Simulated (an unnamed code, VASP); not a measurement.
# MgTaIr2 at 2 levels of theory: results, times and hardware

The system is a crystal of composition MgTaIr2. A relaxation of cell and atoms at the r²SCAN level (4 atoms, 12×12×12 k mesh) finished in 1.8 min in the unnamed code, on 1 thread of an Arm Neoverse V1.

Starting cell: 4 atoms, space group Fm-3m, edges of 4.471 Å, angles of 60°, 15.80 Å³ per atom. Relaxation of cell and atoms, computed with the unnamed code. Settings: plane waves to 500 eV with PAW; a 12×12×12 k mesh; no spin polarisation. r²SCAN took 1.8 min on 1 thread of an Arm Neoverse V1. Result: relaxed volume 15.49 Å³/atom, no gap.

The cell is the same as at the start above. Single point with fields on a grid, computed with VASP 6.6.1. Settings: plane waves to 600 eV with PAW (Ir, Mg, Ta_pv); a 6×6×6 k mesh; no spin polarisation; PBE. Result: no gap, pressure −0.2 GPa.

The r²SCAN run was launched with `dft run input.yaml --threads 1 --pin off --max-ram 2560MiB --backend cpu --events-out ev --progress --plain --runs-dir out`.

Times are wall-clock times, each measured once on a shared host, where other jobs can slow it. The unnamed code was a development build of December 2026, and later builds may differ in speed. The results hold for the settings shown, and need not be converged.
